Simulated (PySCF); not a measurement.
# SiH2Br2F: results and run times by method

SiH2Br2F (SMILES F[SiH2-](Br)Br) has 6 atoms, and is taken here with a charge of −1 and with spin multiplicity 1. A run at the ωB97X-D3(BJ)/ma-def2-TZVP level (192 basis functions) finished in 8.0 s in PySCF, on 1 thread of an Arm Neoverse V2. Every run below took under a minute.

Neighbour distances: Si–Br 2.48 Å, Si–F 1.64 Å, Si–H 1.48 Å. Single points, computed with PySCF 2.14.0 (with in-house routines). Settings: density fitting. Hardware for each run: 1 thread of an Arm Neoverse V2.

| Method | Basis | Energy (hartree) | HOMO–LUMO gap (eV) | Wall time | Notes |
| --- | --- | --- | --- | --- | --- |
| TPSS-D3(BJ) | pcseg-2 (178 functions) | −5539.07447 | 5.72 | 24 s |  |
| TPSSh | def2-SV(P) (100 functions) | −5538.10746 | 7.00 | 2.4 s |  |
| ωB97X-D3(BJ) | ma-def2-TZVP (192 functions) | −5539.06415 | 10.87 | 8.0 s | continuum solvent, dichloromethane |

No ratio to TPSS-D3(BJ)/pcseg-2 is drawn for TPSSh/def2-SV(P) or ωB97X-D3(BJ)/ma-def2-TZVP, since the runs differ in settings.

Times are wall-clock times, each measured once on a shared host, where other jobs can slow it. The results hold for the settings shown, and need not be converged.
